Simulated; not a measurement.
The cost of calculations on Cs3TlF6

The system is a crystal of composition Cs3TlF6. A run at the HSE06 level (10 atoms, 4×4×4 k mesh) took 2.4 min, on one NVIDIA H100 GPU and 2 threads of an AMD EPYC 7R13 (Zen 3). Every run below took under five minutes.

Cell: 10 atoms, space group I4/mmm, edges of 7.089 Å, angles of 121.9°, 121.9° and 86.7°, 24.41 Å³ per atom. Single points with forces and stress, computed with an electronic-structure code. Settings: no spin polarisation.

Method  Basis        k mesh  Gap (eV)  Pressure (GPa)  Largest force (eV/Å)  Wall time  Hardware                                            Notes
PBE     PAW, 420 eV  6×6×6   3.37      1.9             0.289                 16 s       2 threads, AMD EPYC 7R13 (Zen 3)                    also bands on a path
r²SCAN  PAW, 500 eV  4×4×4   3.92      0.0             0.001                 14 s       2 threads, Arm Neoverse V2
HSE06   PAW, 420 eV  4×4×4   5.11      0.3             0.209                 2.4 min    1 × NVIDIA H100 + 2 threads, AMD EPYC 7R13 (Zen 3)  also bands on a path and fields on a grid
PBE0    PAW, 420 eV  4×4×4   5.88      0.3             0.208                 1.9 min    1 × NVIDIA H100 + 2 threads, AMD EPYC 7R13 (Zen 3)  also bands on a path and fields on a grid

No ratio to PBE is drawn for r²SCAN, HSE06 or PBE0, since the runs differ in hardware and settings.

Starting cell: 10 atoms, space group I4/mmm, edges of 7.210 Å, angles of 120.5°, 120.5° and 89.2°, 26.31 Å³ per atom. Relaxation of cell and atoms, run with an electronic-structure code. Settings: plane waves to 500 eV with PAW; a 4×4×4 k mesh; no spin polarisation. r²SCAN took 54 s on 2 threads of an AMD EPYC 7R13 (Zen 3). Result: relaxed volume 24.41 Å³/atom, gap 3.92 eV.

The r²SCAN (relaxation) run was launched with:
    dft run input.yaml --threads 2 --pin off --max-ram 29491MiB --backend cpu --events-out ev --progress --plain --runs-dir out

Each time is the wall time of a single run on a host shared with other jobs, which makes it rough. Other jobs may have used the GPU too. The program was a development build of December 2026, and later builds may differ in speed. Gaps are read on the k mesh, which can miss the band edges. Results belong to these settings; their convergence is not shown here.
